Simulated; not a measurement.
# Timings for C5H3FOS: r²SCAN, CCSD(T) and more

C5H3FOS (SMILES O=Cc1csc(F)c1) has 11 atoms, and is taken here as neutral and with spin multiplicity 1. A run at the CCSD(T)/def2-SVP level (131 basis functions) took 41 s, on 2 threads of an Arm Neoverse V2. Every run below took under a minute.

Neighbour distances include: C–S 1.73 to 1.75 Å, C–F 1.32 Å, C–O 1.21 Å, C–C 1.36 to 1.47 Å. Single points, run with an electronic-structure code. Each one ran with 2 threads of an Arm Neoverse V2.
- MP2 (def2-TZVPP, 301 functions; 12 frozen orbitals): 14 s; energy −764.45853 hartree, correlation energy −1.42352 hartree
- CCSD(T) (def2-SVP, 131 functions; 12 frozen orbitals): 41 s; energy −763.67879 hartree, correlation energy −1.21568 hartree

No ratio is drawn from the two times, since the runs differ in settings.

Another geometry was used too. Neighbour distances include: C–S 1.71 to 1.74 Å, C–F 1.33 Å, C–O 1.20 Å, C–C 1.35 to 1.46 Å. Single point, computed with an electronic-structure code. Settings: def2-SVP (131 functions); no search from other starts. r²SCAN-D4 took 3.6 s on 2 threads of an Arm Neoverse V2. Result: energy −764.94939 hartree, HOMO–LUMO gap 3.69 eV.

The CCSD(T)/def2-SVP run was launched with `dft run input.yaml --threads 2 --pin off --max-ram 5220MiB --events-out events.jsonl --progress --plain --runs-dir runs`.

Each time is the wall time of a single run on a host shared with other jobs, which makes it rough. The times of the program are those of a development build of December 2026. Unless noted, its times include a search for a lower state from other starts. Results belong to these settings; their convergence is not shown here.
